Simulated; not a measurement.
# The cost of calculations on C10H17BO2

C10H17BO2 (SMILES OB(O)C12CC3CC(CC(C3)C1)C2) has 30 atoms, and is taken here as neutral and with spin multiplicity 3, which need not be its ground state. A run at the PBE0-D4/def2-SVP level (267 basis functions) finished in 78 s, on 4 threads of an Intel Xeon at 2.5 GHz. Every run below took under five minutes.

Neighbour distances include: B–O 1.38 Å, C–C 1.54 to 1.56 Å, B–C 1.59 Å, O–H 0.97 Å. Single points, run with an electronic-structure code. Settings: def2-SVP (267 functions); unrestricted; no search from other starts. Each run used 4 threads of an Intel Xeon at 2.5 GHz.

| Method | Energy (hartree) | Wall time | Notes |
| --- | --- | --- | --- |
| PBE-D4 | −565.39868 | 60 s | started from an earlier run |
| PBE0-D4 | −565.45182 | 78 s |  |

No cost ratio is given, since the runs differ in settings.

The PBE0-D4 run was launched with `dft run in.yaml --threads 4 --pin off --events-out ev --progress --plain --max-ram 6963MiB`.

Each time is the wall time of a single run on a host shared with other jobs, which makes it rough. The program was a development build of December 2026, and later builds may differ in speed. Results belong to these settings; their convergence is not shown here.
